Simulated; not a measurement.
# Zr2N at 2 levels of theory: results, times and hardware

The system is a crystal of composition Zr2N. A run at the r²SCAN level (3 atoms, 14×14×10 k mesh) took 65 s, on 1 thread of an Arm Neoverse V2.

Cell: 3 atoms, space group P4/mmm, edges of 3.267, 3.267 and 4.504 Å, angles of 90°, 16.03 Å³ per atom. Single points with forces and stress, computed with an electronic-structure code. Settings: no spin polarisation. Each one ran with 1 thread of an Arm Neoverse V2.
- PBE (plane waves to 420 eV with PAW; 6×6×4 mesh): 1.2 s; no gap, pressure 0.1 GPa
- r²SCAN (plane waves to 500 eV with PAW; 14×14×10 mesh; also bands on a path, DOS, Bader charges, populations and fields on a grid): 65 s; no gap, pressure −0.5 GPa

No cost ratio is given, since the runs differ in settings.

The r²SCAN run was launched with `dft run input.yaml --threads 1 --pin off --max-ram 3072MiB --backend cpu --events-out ev --progress --plain --runs-dir out`.

Each time is the wall time of a single run on a shared host, where other jobs can slow it. The times of the program are those of a development build of December 2026. Results belong to these settings; their convergence is not shown here.
